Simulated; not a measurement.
# Timings for C3H3F3O: HF and r²SCAN

C3H3F3O (SMILES FC=COC(F)F) has 10 atoms, and is taken here as neutral and with spin multiplicity 1. A run at the r²SCAN-D4/def2-SVP level (113 basis functions) finished in 1.9 s, on 2 threads of an Arm Neoverse V2. Every run below took under ten seconds.

Neighbour distances: C–F 1.34 to 1.36 Å, C–O 1.35 to 1.38 Å, C–C 1.32 Å, C–H 1.08 to 1.11 Å. Single points, computed with an electronic-structure code. Hardware for each run: 2 threads of an Arm Neoverse V2.
- r²SCAN-D4 (def2-SVP, 113 functions; no search from other starts): 1.9 s; energy −490.22712 hartree
- HF (STO-3G, 38 functions): 0.14 s; energy −481.86463 hartree

No ratio is drawn from the two times, since the runs differ in settings.

The r²SCAN-D4/def2-SVP run was launched with `dft run input.yaml --threads 2 --pin off --max-ram 4350MiB --events-out events.jsonl --progress --plain --runs-dir runs`.

Times are wall-clock times, each measured once on a host shared with other jobs, which makes it rough. The program was a development build of December 2026, and later builds may differ in speed. Unless noted, its times include a search for a lower state from other starts. The results hold for the settings shown, and need not be converged.
